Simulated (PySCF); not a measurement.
# How long does PBE0 take for C6H11N?

C6H11N (SMILES C=CCN=CCC) has 18 atoms, and is taken here as neutral and with spin multiplicity 1. An NMR calculation at the PBE0/pcSseg-1 level (174 basis functions) finished in 22 s in PySCF, on 1 thread of an Arm Neoverse V1. Every run below took under a minute.

Neighbour distances: C–N 1.25 to 1.44 Å, C–C 1.32 to 1.53 Å, C–H 1.08 to 1.10 Å. NMR calculations with field gradients, run with PySCF 2.14.0 (with in-house routines). Settings: pcSseg-1 (174 functions); density fitting. Hardware for each run: 1 thread of an Arm Neoverse V1.
- PBE0: 22 s; mean C shielding 94.4 ppm, mean H shielding 27.96 ppm, HOMO–LUMO gap 7.11 eV
- ωB97X-D: 26 s; mean C shielding 94.3 ppm, mean H shielding 28.10 ppm, HOMO–LUMO gap 10.86 eV

Each time is the wall time of a single run on a host shared with other jobs, which makes it rough. Results belong to these settings; their convergence is not shown here.
